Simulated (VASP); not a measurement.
# AcHg2 at 3 levels of theory: results, times and hardware

The system is a crystal of composition AcHg2. A run at the r²SCAN level (3 atoms, 8×8×10 k mesh) needed 14 min in VASP, with 1 MPI rank on an Intel Xeon.

Cell: 3 atoms, space group P6/mmm, edges of 5.152, 5.152 and 3.850 Å, angles of 90°, 90° and 120°, 29.50 Å³ per atom. Single points with forces and stress, run with VASP 6.6.1. Settings: an 8×8×10 k mesh; no spin polarisation.

| Method | Basis | Gap (eV) | Pressure (GPa) | Wall time | Hardware | Notes |
| --- | --- | --- | --- | --- | --- | --- |
| LDA | PAW (Ac, Hg), 500 eV | none | −5.0 | 81 s | 1 MPI rank, AMD EPYC (Zen 5) | also fields on a grid |
| PBEsol | PAW (Ac, Hg), 500 eV | none | −3.3 | 1.8 min | 1 MPI rank, AMD EPYC (Zen 5) | also fields on a grid |
| r²SCAN | PAW (Ac, Hg), 800 eV | none | −1.0 | 14 min | 1 MPI rank, Intel Xeon |  |

No ratio to LDA is drawn for r²SCAN, since the runs differ in hardware and settings. The time of r²SCAN includes a first step with PBE, which took 2.6 min.

Each step of the r²SCAN run was launched with `mpirun -np 1 vasp_std > vasp.out`.

Times are wall-clock times, each measured once on a shared host, where other jobs can slow it. Results belong to these settings; their convergence is not shown here.
